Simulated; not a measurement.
# Timings for BaPdF4: PBEsol and r²SCAN

The system is a crystal of composition BaPdF4. A relaxation of cell and atoms at the r²SCAN+rVV10 level (6 atoms, 6×6×6 k mesh) finished in 16 s, on 2 threads of an AMD EPYC 9R45 (Zen 5). Every run below took under five minutes.

Starting cell: 6 atoms, space group F-43m, edges of 4.855 Å, angles of 60°, 13.48 Å³ per atom. Relaxation of cell and atoms, run with an electronic-structure code. Further output: fields on a grid. Settings: plane waves to 500 eV with PAW; a 6×6×6 k mesh; no spin polarisation. r²SCAN+rVV10 took 16 s on 2 threads of an AMD EPYC 9R45 (Zen 5). Result: relaxed volume 13.54 Å³/atom, no gap.

Starting cell: 6 atoms, space group P1, edges of 4.820, 4.902 and 4.863 Å, angles of 59.5°, 58.8° and 59.7°, 13.33 Å³ per atom. Relaxation of cell and atoms, computed with an electronic-structure code. Settings: plane waves to 420 eV with PAW; a 4×4×4 k mesh; no spin polarisation. PBEsol took 2.4 min on 2 threads of an AMD EPYC 9R45 (Zen 5). Result: relaxed volume 18.80 Å³/atom, gap 1.91 eV.

The r²SCAN+rVV10 run was launched with `dft run input.yaml --threads 2 --pin off --max-ram 2211MiB --backend cpu --events-out ev --progress --plain --runs-dir out`.

Each time is the wall time of a single run on a shared host, where other jobs can slow it. The program was a development build of December 2026, and later builds may differ in speed. Gaps are read on the k mesh, which can miss the band edges. Results belong to these settings; their convergence is not shown here.
